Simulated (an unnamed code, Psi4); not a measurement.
# TiF3 at 5 levels of theory: results, times and hardware

TiF3 has 4 atoms, and is taken here with a charge of −1 and with spin multiplicity 1.

Neighbour distances: Ti–F 1.77 Å. Single points, computed with the unnamed code. Settings: def2-TZVPD (168 functions); no search from other starts; started from an earlier run. Hardware for each run: 2 threads of an Intel Xeon Platinum 8488C (Sapphire Rapids).

| Method | Energy (hartree) | HOMO–LUMO gap (eV) | Wall time |
| --- | --- | --- | --- |
| PBE-D4 | −1148.88776 | 1.08 | 1.9 s |
| r²SCAN-D4 | −1149.22764 | 1.58 | 3.4 s |
| PBE0-D4 | −1148.88529 | 2.68 | 2.9 s |

No ratio to PBE-D4 is drawn for r²SCAN-D4 or PBE0-D4, because of a start from an earlier run. The highest filled level lies above zero in at least one run, where the extra charge is then held only by the finite basis.

Another geometry was used too. Neighbour distances: Ti–F 1.69 Å. Single points, run with Psi4 1.11. Settings: def2-SVPD (103 functions). Each one ran with 1 thread of an Intel Xeon at 2.7 GHz.

| Method | Energy (hartree) | HOMO–LUMO gap (eV) | Notes |
| --- | --- | --- | --- |
| ωB97M-V | −1148.76742 | 5.79 |  |
| B2PLYP | −1148.49124 | – | 8 frozen orbitals; density fitting for correlation |

The highest filled level lies above zero in at least one run, where the extra charge is then held only by the finite basis.

The B2PLYP/def2-SVPD run was launched with `python f3ti_ase.py`.

Times are wall-clock times, each measured once on a host shared with other jobs, which makes it rough. The unnamed code was a development build of December 2026, and later builds may differ in speed. The results hold for the settings shown, and need not be converged.
